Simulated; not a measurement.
# B7H13: results and run times by method

B7H13 has 20 atoms, and is taken here with a charge of −1 and with spin multiplicity 2. A run at the PBE0-D4/def2-TZVPD level (376 basis functions) needed 36 s, on 4 threads of an Arm Neoverse V1. Every run below took under a minute.

Neighbour distances: B–B 1.72 to 1.96 Å, B–H 1.20 to 1.43 Å. Single points, run with an electronic-structure code. Settings: def2-TZVPD (376 functions); unrestricted; no search from other starts. Each run used 4 threads of an Arm Neoverse V1.

| Method | Energy (hartree) | Wall time | Notes |
| --- | --- | --- | --- |
| PBE-D4 | −181.52231 | 16 s | started from an earlier run |
| LC-ωPBE | −181.67859 | 26 s | started from an earlier run |
| PBE0-D4 | −181.57630 | 36 s |  |

No ratio to PBE-D4 is drawn for LC-ωPBE or PBE0-D4, because of different settings or a start from an earlier run. The highest filled level lies above zero in at least one run, where the extra charge is then held only by the finite basis.

The PBE0-D4 run was launched with `dft run in.yaml --threads 4 --pin off --events-out ev --progress --plain --max-ram 4787MiB`.

Times are wall-clock times, each measured once on a shared host, where other jobs can slow it. The times of the program are those of a development build of December 2026. The results hold for the settings shown, and need not be converged.
